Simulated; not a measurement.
# What PBE and CCSD(T) cost for Hf2S3

Hf2S3 has 5 atoms, and is taken here as neutral and with spin multiplicity 1. A run at the CCSD(T)/def2-TZVP level (191 basis functions) took 72 s, on 4 threads of an Intel Xeon Platinum 8259CL (Cascade Lake), building on an earlier run. Every run below took under five minutes.

Neighbour distances: Hf–Hf 2.55 Å, Hf–S 2.44 Å. Single points, run with an electronic-structure code. Settings: def2-TZVP (191 functions); no search from other starts; core potential; started from an earlier run. Hardware for each run: 4 threads of an Intel Xeon Platinum 8259CL (Cascade Lake).

| Method | Energy (hartree) | Correlation energy (hartree) | HOMO–LUMO gap (eV) | Wall time | Notes |
| --- | --- | --- | --- | --- | --- |
| PBE-D4 | −1290.41233 | – | 1.55 | 3.6 s | also forces |
| B97M-V | −1290.56907 | – | 1.57 | 9.5 s |  |
| r²SCAN-D4 | −1290.83088 | – | 1.84 | 6.5 s |  |
| BHLYP-D4 | −1290.63346 | – | 4.02 | 4.1 s |  |
| PBE0-D4 | −1290.42502 | – | 2.87 | 6.0 s |  |
| ωB97X-V | −1290.58985 | – | 6.15 | 10 s |  |
| RPA@PBE | −1289.31136 | −1.65494 | – | 5.5 s | 15 frozen orbitals |
| CCSD(T) | −1288.91633 | −1.16882 | – | 72 s | 15 frozen orbitals |

No ratio to PBE-D4 is drawn for the higher levels, since the runs differ in settings.

The CCSD(T) run was launched with `dft run in.yaml --threads 4 --pin off --events-out ev --progress --plain --max-ram 4787MiB`.

Times are wall-clock times, each measured once on a shared host, where other jobs can slow it. The times of the program are those of a development build of December 2026. The results hold for the settings shown, and need not be converged.
